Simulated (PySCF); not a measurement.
# C6H14GeO2: results and run times by method

C6H14GeO2 (SMILES COC1C[CH]([GeH3])OC1C) has 23 atoms, and is taken here as neutral and with spin multiplicity 1. An NMR calculation at the X3LYP/6-31G* level (172 basis functions) finished in 62 s in PySCF, on 1 thread of an AMD EPYC. Every run below took under five minutes.

Neighbour distances include: Ge–C 1.97 Å, C–O 1.40 to 1.42 Å, C–C 1.52 to 1.56 Å, Ge–H 1.49 to 1.50 Å. NMR calculations, run with PySCF 2.14.0 (with in-house routines). Settings: 6-31G* (172 functions); density fitting. Hardware for each run: 1 thread of an AMD EPYC.
- KT2: 1.7 min; mean C shielding 134.7 ppm, mean H shielding 29.39 ppm, HOMO–LUMO gap 6.01 eV
- X3LYP: 62 s; mean C shielding 132.2 ppm, mean H shielding 29.59 ppm, HOMO–LUMO gap 8.00 eV

At the same numerical settings on the same kind of machine, X3LYP took about 0.60 times as long as KT2. A ratio under one can come from fewer iterations or a quieter host.

Times are wall-clock times, each measured once on a shared host, where other jobs can slow it. The results hold for the settings shown, and need not be converged.
